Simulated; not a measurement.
# How long does CCSD(T) take for Au4?

Au4 has 4 atoms, and is taken here as neutral and with spin multiplicity 1. A run at the CCSD(T)/def2-SVP level (128 basis functions) took 1.8 min, on 4 threads of an Arm Neoverse V1, building on an earlier run.

Neighbour distances: Au–Au 2.56 to 2.62 Å. Single points, run with an electronic-structure code. Settings: no search from other starts; core potential; started from an earlier run. Each one ran with 4 threads of an Arm Neoverse V1.
- PBE-D4 (def2-TZVP, 160 functions; also forces): 2.6 s; energy −543.19261 hartree, HOMO–LUMO gap 1.35 eV, dipole 0.11 D
- B97M-V (def2-TZVP, 160 functions): 11 s; energy −542.96289 hartree, HOMO–LUMO gap 1.51 eV
- r²SCAN-D4 (def2-TZVP, 160 functions): 5.5 s; energy −543.24568 hartree, HOMO–LUMO gap 1.56 eV
- B3LYP-D4 (def2-TZVP, 160 functions): 4.0 s; energy −543.22176 hartree, HOMO–LUMO gap 2.41 eV
- PBE0-D4 (def2-TZVP, 160 functions): 4.4 s; energy −542.99012 hartree, HOMO–LUMO gap 2.72 eV
- CCSD(T) (def2-SVP, 128 functions; no frozen orbitals): 1.8 min; energy −540.57062 hartree, correlation energy −1.38143 hartree

No ratio to PBE-D4/def2-TZVP is drawn for the higher levels, since the runs differ in settings.

The CCSD(T)/def2-SVP run was launched with `dft run in.yaml --threads 4 --pin off --events-out ev --progress --plain --max-ram 3916MiB`.

Each time is the wall time of a single run on a host shared with other jobs, which makes it rough. The times of the program are those of a development build of December 2026. Results belong to these settings; their convergence is not shown here.
